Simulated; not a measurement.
# C2H2FSi at 3 levels of theory: results, times and hardware

C2H2FSi (SMILES F[SiH]1[C]=C1) has 6 atoms, and is taken here as neutral and with spin multiplicity 2. A geometry optimisation at the PBE0/def2-SVP level (70 basis functions) needed 14 s, on 2 threads of an Arm Neoverse V2. Every run below took under a minute.

Neighbour distances include: Si–F 1.62 Å, Si–C 1.86 to 1.95 Å, C–C 1.30 Å, Si–H 1.44 Å. Single points, computed with an electronic-structure code. Settings: unrestricted. Each one ran with 1 thread of an Arm Neoverse V1.
- r²SCAN-D4 (def2-SVP, 70 functions; no search from other starts): 3.6 s; energy −466.31550 hartree
- HF (STO-3G, 26 functions): 0.18 s; energy −459.43442 hartree

No cost ratio is given, since the runs differ in settings. ⟨S²⟩ of the unrestricted determinant reaches 0.98, against 0.75 for a pure spin state.

Neighbour distances at the start include: Si–F 1.62 Å, Si–C 1.86 to 1.95 Å, C–C 1.30 Å, Si–H 1.44 Å. Geometry optimisation, run with an electronic-structure code. Settings: def2-SVP (70 functions); unrestricted. PBE0 took 14 s on 2 threads of an Arm Neoverse V2. Result: energy −466.12460 hartree, dipole 1.85 D.

The PBE0/def2-SVP run was launched with `dft run input.yaml --threads 2 --pin off --max-ram 3072MiB --backend cpu --events-out ev --progress --plain --runs-dir out`.

Each time is the wall time of a single run on a shared host, where other jobs can slow it. The program was a development build of December 2026, and later builds may differ in speed. Unless noted, its times include a search for a lower state from other starts. The results hold for the settings shown, and need not be converged.
